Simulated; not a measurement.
# AgB32N32 at 2 levels of theory: results, times and hardware

The system is a supercell of composition AgB32N32. A run at the HSE06 level (65 atoms, 1×1×1 shifted k mesh) finished in 21 s, on one NVIDIA H100 GPU and 4 threads of an AMD EPYC 7R13 (Zen 3). Every run below took under a minute.

Cell: 65 atoms, edges of 7.212 Å, angles of 90°, 5.77 Å³ per atom. Single point with forces, populations and analysis of states, run with an electronic-structure code. Settings: plane waves to 420 eV with PAW; a 1×1×1 shifted k mesh; spin-polarised; symmetry off. HSE06 took 21 s on one NVIDIA H100 GPU and 4 threads of an AMD EPYC 7R13 (Zen 3). Result: gap 2.32 eV, largest force 0.232 eV/Å, net moment 1.00 μB.

Starting cell: 65 atoms, edges of 7.212 Å, angles of 90°, 5.77 Å³ per atom. Its atoms' positions may differ from those above. Relaxation of the atoms, run with an electronic-structure code. Further output: populations. Settings: plane waves to 420 eV with PAW; a 1×1×1 shifted k mesh; spin-polarised; symmetry off. PBEsol took 20 s on one NVIDIA H100 GPU and 4 threads of an AMD EPYC 7R13 (Zen 3). Result: gap 0.55 eV, net moment 1.00 μB.

The HSE06 run was launched with `dft run in.yaml --threads 4 --pin off --max-ram 42750MiB --runs-dir r --events-out ev --progress --plain --backend cuda --devices 0, --max-vram 37GiB`.

Times are wall-clock times, each measured once on a host shared with other jobs, which makes it rough. Other jobs may have used the GPU too. The times of the program are those of a development build of December 2026. With spin, its times can include a search for a lower state. Gaps lie between the cell's highest filled and lowest empty level on the k mesh. The 1×1×1 mesh is coarse, and a denser one would cost more. The results hold for the settings shown, and need not be converged.
